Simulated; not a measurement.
# How long does CCSD(T) take for Ca2H2O3?

Ca2H2O3 has 7 atoms, and is taken here as neutral and with spin multiplicity 1. A run at the CCSD(T)/def2-TZVPP level (193 basis functions) needed 99 s, on 4 threads of an Arm Neoverse V2, building on an earlier run.

Neighbour distances include: Ca–Ca 3.30 Å, Ca–O 2.01 to 2.78 Å, O–O 1.50 Å, Ca–H 2.05 to 2.33 Å. Single points, run with an electronic-structure code. Settings: no search from other starts; started from an earlier run. Each one ran with 4 threads of an Arm Neoverse V2.
- PBE-D4 (def2-TZVP, 177 functions; also forces): 2.1 s; energy −1581.51230 hartree, HOMO–LUMO gap 1.57 eV, dipole 8.00 D
- B97M-V (def2-TZVP, 177 functions): 7.5 s; energy −1581.76230 hartree, HOMO–LUMO gap 1.99 eV
- r²SCAN-D4 (def2-TZVP, 177 functions): 4.1 s; energy −1581.99947 hartree, HOMO–LUMO gap 2.31 eV
- PBE0-D4 (def2-TZVP, 177 functions): 2.7 s; energy −1581.57293 hartree, HOMO–LUMO gap 3.15 eV
- ωB97M-V (def2-TZVP, 177 functions): 9.0 s; energy −1582.04441 hartree, HOMO–LUMO gap 6.04 eV
- CCSD(T) (def2-TZVPP, 193 functions; 13 frozen orbitals): 99 s; energy −1580.58852 hartree, correlation energy −1.25532 hartree

No ratio to PBE-D4/def2-TZVP is drawn for the higher levels, since the runs differ in settings.

The CCSD(T)/def2-TZVPP run was launched with `dft run in.yaml --threads 4 --pin off --events-out ev --progress --plain --max-ram 3916MiB`.

Each time is the wall time of a single run on a host shared with other jobs, which makes it rough. The program was a development build of December 2026, and later builds may differ in speed. The results hold for the settings shown, and need not be converged.
